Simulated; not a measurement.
# What PBE and HSE06 cost for Cd36GeS35

The system is a supercell of composition Cd36GeS35 with a charge of −2 per cell. A run at the HSE06 level (72 atoms, 1×1×1 shifted k mesh) took 43 s, on one NVIDIA H100 GPU and 4 threads of an AMD EPYC 7R13 (Zen 3), building on an earlier run. Every run below took under a minute.

Cell: 72 atoms, edges of 12.492, 12.492 and 13.535 Å, angles of 90°, 90° and 120°, 25.40 Å³ per atom. Single points with forces, computed with an electronic-structure code. Settings: a 1×1×1 shifted k mesh; no spin polarisation. Each one ran with one NVIDIA H100 GPU and 4 threads of an AMD EPYC 7R13 (Zen 3).
- PBE (plane waves to 420 eV with PAW (an earlier set); started from an earlier run): 10 s; gap 1.13 eV, largest force 0.011 eV/Å
- r²SCAN (plane waves to 500 eV with PAW (an earlier set)): 10 s; gap 1.37 eV, largest force 0.128 eV/Å
- HSE06 (plane waves to 420 eV with PAW (an earlier set); started from an earlier run; also populations and analysis of states): 43 s; gap 1.79 eV, largest force 0.083 eV/Å

No ratio to PBE is drawn for r²SCAN or HSE06, since the runs differ in settings. From PBE to HSE06 the gap goes from 1.13 to 1.79 eV.

Times are wall-clock times, each measured once on a shared host, where other jobs can slow it. Other jobs may have used the GPU too. The times of the program are those of a development build of December 2026. Gaps lie between the cell's highest filled and lowest empty level on the k mesh. The results hold for the settings shown, and need not be converged.
